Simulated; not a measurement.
# CH4Al2N at 2 levels of theory: results, times and hardware

CH4Al2N (SMILES [CH3][Al]1[N][AlH]1) has 8 atoms, and is taken here as neutral and with spin multiplicity 2. A run at the r²SCAN-D4/def2-SVP level (84 basis functions) finished in 2.9 s, on 2 threads of an Arm Neoverse V1.

Neighbour distances include: Al–Al 2.63 Å, Al–N 1.76 to 1.77 Å, Al–C 2.02 Å, Al–H 1.61 Å. Single points, computed with an electronic-structure code. Settings: unrestricted. Hardware for each run: 2 threads of an Arm Neoverse V1.
- r²SCAN-D4 (def2-SVP, 84 functions; no search from other starts): 2.9 s; energy −579.75226 hartree
- HF (STO-3G, 32 functions): 0.54 s; energy −571.35198 hartree

No ratio is drawn from the two times, since the runs differ in settings.

The r²SCAN-D4/def2-SVP run was launched with `dft run input.yaml --threads 2 --pin off --max-ram 4350MiB --events-out events.jsonl --progress --plain --runs-dir runs`.

Each time is the wall time of a single run on a host shared with other jobs, which makes it rough. The program was a development build of December 2026, and later builds may differ in speed. Unless noted, its times include a search for a lower state from other starts. Results belong to these settings; their convergence is not shown here.
